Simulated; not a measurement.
# The cost of calculations on KAsH3

KAsH3 has 5 atoms, and is taken here with a charge of +1 and with spin multiplicity 1. A run at the CCSD(T)/def2-TZVPPD level (141 basis functions) finished in 29 s, on 2 threads of an Arm Neoverse N1.

Neighbour distances: K–As 3.43 Å, As–H 1.51 Å. Single points, run with an electronic-structure code. Each run used 2 threads of an Arm Neoverse N1.

| Method | Basis | Energy (hartree) | Correlation energy (hartree) | Wall time | Notes |
| --- | --- | --- | --- | --- | --- |
| BLYP-D4 | def2-TZVPPD (141 functions) | −2837.46687 | – | 3.5 s |  |
| PBE-D4 | def2-TZVPPD (141 functions) | −2836.86312 | – | 2.8 s |  |
| B97M-V | def2-TZVPPD (141 functions) | −2836.86272 | – | 15 s |  |
| r²SCAN-D4 | def2-TZVPPD (141 functions) | −2837.38049 | – | 6.0 s |  |
| HF | STO-3G (34 functions) | −2804.06187 | – | 0.20 s |  |
| B3LYP-D4 | def2-TZVPPD (141 functions) | −2837.48987 | – | 4.4 s |  |
| HSE06-D4 | def2-TZVPPD (141 functions) | −2836.97498 | – | 4.4 s |  |
| ωB97M-V | def2-TZVPPD (141 functions) | −2837.26194 | – | 15 s |  |
| B2PLYP | def2-TZVPPD (141 functions) | −2836.90144 | – | 6.5 s | 14 frozen orbitals |
| MP2 | def2-QZVPPD (264 functions) | −2835.77985 | −0.77048 | 13 s | 14 frozen orbitals |
| CCSD(T) | def2-TZVPPD (141 functions) | −2835.43385 | −0.48098 | 29 s | 14 frozen orbitals |

On like hardware and at like settings, ωB97M-V/def2-TZVPPD took about 5.3 times as long as PBE-D4/def2-TZVPPD, B2PLYP/def2-TZVPPD about 2.3 times and CCSD(T)/def2-TZVPPD about 10 times. No ratio to PBE-D4/def2-TZVPPD is drawn for MP2/def2-QZVPPD, since the runs differ in settings.

The CCSD(T)/def2-TZVPPD run was launched with `dft run in.yaml --threads 2 --pin off --events-out ev --progress --plain --max-ram 5222MiB`.

Times are wall-clock times, each measured once on a host shared with other jobs, which makes it rough. The program was a development build of December 2026, and later builds may differ in speed. Unless noted, its times include a search for a lower state from other starts. The results hold for the settings shown, and need not be converged.
